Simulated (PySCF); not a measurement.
# C5H9NO: results and run times by method

C5H9NO (SMILES C=CN(C)C(C)=O) has 16 atoms, and is taken here as neutral and with spin multiplicity 1. An NMR calculation at the PBE0/pcSseg-1 level (164 basis functions) took 33 s in PySCF, on 1 thread of an Arm Neoverse V1. Every run below took under a minute.

Neighbour distances: C–O 1.21 Å, C–N 1.37 to 1.45 Å, C–C 1.33 to 1.51 Å, C–H 1.07 to 1.09 Å. NMR calculations with field gradients, computed with PySCF 2.14.0 (with in-house routines). Settings: density fitting. Each run used 1 thread of an Arm Neoverse V1.

| Method | Basis | Mean C shielding (ppm) | Mean H shielding (ppm) | HOMO–LUMO gap (eV) | Wall time | Notes |
| --- | --- | --- | --- | --- | --- | --- |
| PBE0 | pcSseg-1 (164 functions) | 95.6 | 28.17 | 6.39 | 33 s | also fields on a grid |
| WP04 | 6-31++G** (180 functions) | 102.8 | 28.52 | 5.27 | 27 s | continuum solvent, water |

No ratio is drawn from the two times, since the runs differ in settings.

Each time is the wall time of a single run on a shared host, where other jobs can slow it. The results hold for the settings shown, and need not be converged.
